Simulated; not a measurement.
# How long does CCSD(T) take for Ni2H?

Ni2H has 3 atoms, and is taken here as neutral and with spin multiplicity 2. A run at the CCSD(T)/def2-TZVPP level (142 basis functions) needed 2.4 min, on 4 threads of an Arm Neoverse N1, building on an earlier run. Every run below took under five minutes.

Neighbour distances: Ni–Ni 2.28 Å, Ni–H 1.51 Å. Single points, run with an electronic-structure code. Settings: unrestricted; no search from other starts; started from an earlier run. Hardware for each run: 4 threads of an Arm Neoverse N1.

| Method | Basis | Energy (hartree) | Correlation energy (hartree) | Dipole (D) | Wall time | Notes |
| --- | --- | --- | --- | --- | --- | --- |
| PBE-D4 | def2-TZVP (96 functions) | −3016.74600 | – | 2.23 | 11 s | also forces |
| r²SCAN-D4 | def2-TZVP (96 functions) | −3017.17157 | – | – | 53 s |  |
| BHLYP-D4 | def2-TZVP (96 functions) | −3017.08474 | – | – | 17 s |  |
| LC-ωPBE | def2-TZVP (96 functions) | −3016.77332 | – | – | 36 s |  |
| PBE0-D4 | def2-TZVP (96 functions) | −3016.71621 | – | – | 44 s |  |
| CCSD(T) | def2-TZVPP (142 functions) | −3015.61961 | −1.41681 | – | 2.4 min | 10 frozen orbitals |

No ratio to PBE-D4/def2-TZVP is drawn for the higher levels, since the runs differ in settings. ⟨S²⟩ of the unrestricted determinant reaches 1.84, against 0.75 for a pure spin state. The T1 diagnostic reaches 0.064, so coupled cluster is less dependable here than usual.

The CCSD(T)/def2-TZVPP run was launched with `dft run in.yaml --threads 4 --pin off --events-out ev --progress --plain --max-ram 3916MiB`.

Times are wall-clock times, each measured once on a host shared with other jobs, which makes it rough. The times of the program are those of a development build of December 2026. The results hold for the settings shown, and need not be converged.
